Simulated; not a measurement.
# C2Cr2: results and run times by method

C2Cr2 has 4 atoms, and is taken here with a charge of +1 and with spin multiplicity 2. A run at the PBE0-D4/def2-TZVP level (152 basis functions) finished in 1.9 s, on 4 threads of an AMD EPYC 9R45 (Zen 5), building on an earlier run.

Neighbour distances: Cr–Cr 1.70 Å, Cr–C 1.95 to 2.27 Å, C–C 1.34 Å. Single points, run with an electronic-structure code. Settings: def2-TZVP (152 functions); unrestricted; no search from other starts; started from an earlier run. Hardware for each run: 4 threads of an AMD EPYC 9R45 (Zen 5).

| Method | Energy (hartree) | Wall time |
| --- | --- | --- |
| PBE-D4 | −2164.20648 | 1.3 s |
| r²SCAN-D4 | −2164.62612 | 2.6 s |
| PBE0-D4 | −2164.15617 | 1.9 s |

No ratio to PBE-D4 is drawn for r²SCAN-D4 or PBE0-D4, because of a start from an earlier run. ⟨S²⟩ of the unrestricted determinant reaches 3.14, against 0.75 for a pure spin state.

The PBE0-D4 run was launched with `dft run in.yaml --threads 4 --pin off --events-out ev --progress --plain --max-ram 3916MiB`.

Each time is the wall time of a single run on a shared host, where other jobs can slow it. The times of the program are those of a development build of December 2026. Results belong to these settings; their convergence is not shown here.
